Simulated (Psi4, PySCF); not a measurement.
# SbClF2: results and run times by method

SbClF2 (SMILES [F][Sb]([F])[Cl]) has 4 atoms, and is taken here as neutral and with spin multiplicity 1.

Neighbour distances: Sb–Cl 2.32 Å, Sb–F 1.89 Å. Single points, run with Psi4 1.11. Settings: def2-SVPD (105 functions); core potential. Each one ran with 1 thread of an Intel Xeon 6975P-C (Granite Rapids).
- PBE (also forces): 14 s; energy −899.58188 hartree, HOMO–LUMO gap 5.36 eV, dipole 3.25 D
- revPBE (also forces): 14 s; energy −899.85024 hartree, HOMO–LUMO gap 5.40 eV, dipole 3.25 D
- r²SCAN: 18 s; energy −899.93608 hartree, HOMO–LUMO gap 5.90 eV, dipole 3.31 D

No ratio to PBE is drawn for r²SCAN, since the runs differ in settings.

The geometry is the same as above. Single point, computed with PySCF 2.14.0. Settings: TZP (175 functions); sfX2C; density fitting; MP2 (25 frozen orbitals). Result: energy −7115.68021 hartree, correlation energy −1.31905 hartree.

The MP2/TZP run was launched with `OMP_NUM_THREADS=1 python input.py`.

Times are wall-clock times, each measured once on a shared host, where other jobs can slow it. Results belong to these settings; their convergence is not shown here.
